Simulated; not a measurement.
What PBE0 and CCSD(T) cost for C3H8AlK

C3H8AlK has 13 atoms, and is taken here as neutral and with spin multiplicity 1. A run at the CCSD(T)/def2-SVP level (124 basis functions) needed 29 s, on 2 threads of an Arm Neoverse N1. Every run below took under a minute.

Neighbour distances include: K–Al 3.03 Å, K–C 3.09 to 3.29 Å, Al–C 2.03 Å, C–C 1.35 to 1.51 Å. Single points, computed with an electronic-structure code. Hardware for each run: 2 threads of an Arm Neoverse N1.

Method   Basis                       Energy (hartree)  Correlation energy (hartree)  HOMO–LUMO gap (eV)  Dipole (D)  Wall time  Notes
PBE0     def2-SVPD (175 functions)   −960.81601        –                             5.31                9.48        13 s       also forces
MP2      def2-TZVPP (280 functions)  −960.16206        −0.77828                      –                   –           15 s       13 frozen orbitals
CCSD(T)  def2-SVP (124 functions)    −959.73001        −0.63430                      –                   –           29 s       13 frozen orbitals

No ratio to PBE0/def2-SVPD is drawn for MP2/def2-TZVPP or CCSD(T)/def2-SVP, since the runs differ in settings.

The CCSD(T)/def2-SVP run was launched with:
    dft run input.yaml --threads 2 --pin off --max-ram 4350MiB --events-out events.jsonl --progress --plain --runs-dir runs

Times are wall-clock times, each measured once on a shared host, where other jobs can slow it. The program was a development build of December 2026, and later builds may differ in speed. Unless noted, its times include a search for a lower state from other starts. The results hold for the settings shown, and need not be converged.
